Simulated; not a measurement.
# Timings for C6H8FN: r²SCAN, CCSD(T) and more

C6H8FN (SMILES CC(C)=C(F)CC#N) has 16 atoms, and is taken here as neutral and with spin multiplicity 1. A run at the CCSD(T)/def2-SVP level (152 basis functions) needed 52 s, on 4 threads of an Arm Neoverse V1.

Neighbour distances: C–F 1.35 Å, C–N 1.16 Å, C–C 1.34 to 1.50 Å, C–H 1.10 to 1.11 Å. Single points, run with an electronic-structure code. Hardware for each run: 4 threads of an Arm Neoverse V1.
- MP2 (def2-TZVPP, 360 functions; 8 frozen orbitals): 12 s; energy −387.29467 hartree, correlation energy −1.41979 hartree
- CCSD(T) (def2-SVP, 152 functions; 8 frozen orbitals): 52 s; energy −386.68243 hartree, correlation energy −1.25159 hartree

No cost ratio is given, since the runs differ in settings.

Another geometry was used too. Neighbour distances: C–F 1.36 Å, C–N 1.14 Å, C–C 1.33 to 1.51 Å, C–H 1.09 Å. Single point, run with an electronic-structure code. Settings: def2-SVP (152 functions); no search from other starts. r²SCAN-D4 took 2.4 s on 4 threads of an Arm Neoverse V1. Result: energy −387.50343 hartree.

The CCSD(T)/def2-SVP run was launched with `dft run input.yaml --threads 4 --pin off --max-ram 7830MiB --events-out events.jsonl --progress --plain --runs-dir runs`.

Times are wall-clock times, each measured once on a host shared with other jobs, which makes it rough. The program was a development build of December 2026, and later builds may differ in speed. Unless noted, its times include a search for a lower state from other starts. Results belong to these settings; their convergence is not shown here.
